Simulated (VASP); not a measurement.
# W2SeS3 at 2 levels of theory: results, times and hardware

The system is an interface cell of composition W2SeS3. A run at the HSE06 level (6 atoms, 6×6×1 k mesh) finished in 54 min in VASP, with 1 MPI rank on an Intel Xeon (Emerald Rapids).

Cell: 6 atoms, edges of 3.160, 3.160 and 24.540 Å, angles of 90°, 90° and 120°. Single points with forces and stress, computed with VASP 6.6.1. Settings: plane waves to 400 eV with PAW (S, Se, W_sv); no spin polarisation. Hardware for each run: 1 MPI rank on an Intel Xeon (Emerald Rapids).
- PBEsol-D4 (12×12×1 mesh): 2.6 min; gap 1.10 eV, largest force 0.065 eV/Å
- HSE06 (6×6×1 mesh; also fields on a grid): 54 min; gap 1.68 eV, largest force 0.324 eV/Å

No cost ratio is given, since the runs differ in settings. The time of HSE06 includes a first step with PBE, which took 1.8 min.

Each step of the HSE06 run was launched with `mpirun -np 1 vasp_std > vasp.out`.

Times are wall-clock times, each measured once on a shared host, where other jobs can slow it. Gaps lie between the cell's highest filled and lowest empty level on the k mesh. The results hold for the settings shown, and need not be converged.
